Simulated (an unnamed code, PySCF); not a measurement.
# C5H3Cl2N at 3 levels of theory: results, times and hardware

C5H3Cl2N (SMILES N#CC1=C(Cl)C1CCl) has 11 atoms, and is taken here as neutral and with spin multiplicity 1. A TDDFT calculation at the PBE0/def2-SVPD level (198 basis functions) needed 47 s in PySCF, on 1 thread of an Arm Neoverse N1.

Neighbour distances: C–Cl 1.66 to 1.79 Å, C–N 1.15 Å, C–C 1.32 to 1.53 Å, C–H 1.09 Å. TDDFT calculations with polarisability, computed with PySCF 2.14.0 (with in-house routines). Settings: def2-SVPD (198 functions); density fitting. Each run used 1 thread of an Arm Neoverse N1.
- PBE (3 singlets; Tamm–Dancoff): 70 s; lowest singlet excitation 4.25 eV, HOMO–LUMO gap 3.72 eV
- PBE0 (6 singlets and 2 triplets): 47 s; lowest singlet excitation 5.05 eV, HOMO–LUMO gap 5.72 eV

No cost ratio is given, since the runs differ in settings.

Another geometry was used too. Neighbour distances: C–Cl 1.66 to 1.78 Å, C–N 1.15 Å, C–C 1.32 to 1.52 Å, C–H 1.09 Å. Single point, run with the unnamed code. Settings: def2-SVP (135 functions); no search from other starts. r²SCAN-D4 result: energy −1166.70538 hartree.

The r²SCAN-D4/def2-SVP run was launched with `dft run input.yaml --threads 4 --pin off --max-ram 7830MiB --events-out events.jsonl --progress --plain --runs-dir runs`.

Each time is the wall time of a single run on a host shared with other jobs, which makes it rough. The unnamed code was a development build of December 2026. Results belong to these settings; their convergence is not shown here.
